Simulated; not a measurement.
How long does CCSD(T) take for C5H8N2O?

C5H8N2O (SMILES C=CC(=N)CNC=O) has 16 atoms, and is taken here as neutral and with spin multiplicity 1. A run at the CCSD(T)/def2-SVP level (152 basis functions) needed 3.7 min, on 2 threads of an AMD EPYC (Zen 3). Every run below took under five minutes.

Neighbour distances include: C–O 1.21 Å, C–N 1.28 to 1.43 Å, C–C 1.34 to 1.51 Å, N–H 1.02 Å. Single points, computed with an electronic-structure code. Hardware for each run: 2 threads of an AMD EPYC (Zen 3).

Method   Basis                       Energy (hartree)  Correlation energy (hartree)  Wall time  Notes
MP2      def2-TZVPP (360 functions)  −379.32567        −1.44045                      49 s       8 frozen orbitals
CCSD(T)  def2-SVP (152 functions)    −378.72513        −1.27325                      3.7 min    8 frozen orbitals

No cost ratio is given, since the runs differ in settings.

Another geometry was used too. Neighbour distances include: C–O 1.21 Å, C–N 1.27 to 1.44 Å, C–C 1.33 to 1.50 Å, N–H 1.01 to 1.02 Å. Single point, run with an electronic-structure code. Settings: def2-SVP (152 functions); no search from other starts. r²SCAN-D4 took 7.8 s on 2 threads of an AMD EPYC (Zen 3). Result: energy −379.55383 hartree, HOMO–LUMO gap 3.16 eV.

The CCSD(T)/def2-SVP run was launched with:
    dft run input.yaml --threads 2 --pin off --max-ram 5220MiB --events-out events.jsonl --progress --plain --runs-dir runs

Times are wall-clock times, each measured once on a shared host, where other jobs can slow it. The times of the program are those of a development build of December 2026. Unless noted, its times include a search for a lower state from other starts. The results hold for the settings shown, and need not be converged.
